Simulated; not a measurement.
# Timings for C7H5NO: r²SCAN, CCSD(T) and more

C7H5NO (SMILES C#Cc1c[nH]c(C=O)c1) has 14 atoms, and is taken here as neutral and with spin multiplicity 1. A run at the CCSD(T)/def2-SVP level (151 basis functions) finished in 1.9 min, on 2 threads of an Intel Xeon at 2.5 GHz (Skylake/Cascade Lake). Every run below took under five minutes.

Neighbour distances include: C–O 1.22 Å, C–N 1.35 to 1.38 Å, C–C 1.21 to 1.45 Å, N–H 1.01 Å. Single points, computed with an electronic-structure code. Each run used 2 threads of an Intel Xeon at 2.5 GHz (Skylake/Cascade Lake).

| Method | Basis | Energy (hartree) | Correlation energy (hartree) | Wall time | Notes |
| --- | --- | --- | --- | --- | --- |
| MP2 | def2-TZVPP (349 functions) | −398.88214 | −1.51078 | 53 s | 9 frozen orbitals |
| CCSD(T) | def2-SVP (151 functions) | −398.25201 | −1.32820 | 1.9 min | 9 frozen orbitals |

No cost ratio is given, since the runs differ in settings.

Another geometry was used too. Neighbour distances include: C–O 1.21 Å, C–N 1.34 to 1.37 Å, C–C 1.20 to 1.44 Å, N–H 1.01 Å. Single point, run with an electronic-structure code. Settings: def2-SVP (151 functions); no search from other starts. r²SCAN-D4 took 6.9 s on 2 threads of an Intel Xeon at 2.5 GHz (Skylake/Cascade Lake). Result: energy −399.13748 hartree, HOMO–LUMO gap 3.61 eV.

The CCSD(T)/def2-SVP run was launched with `dft run input.yaml --threads 2 --pin off --max-ram 5220MiB --events-out events.jsonl --progress --plain --runs-dir runs`.

Each time is the wall time of a single run on a host shared with other jobs, which makes it rough. The program was a development build of December 2026, and later builds may differ in speed. Unless noted, its times include a search for a lower state from other starts. Results belong to these settings; their convergence is not shown here.
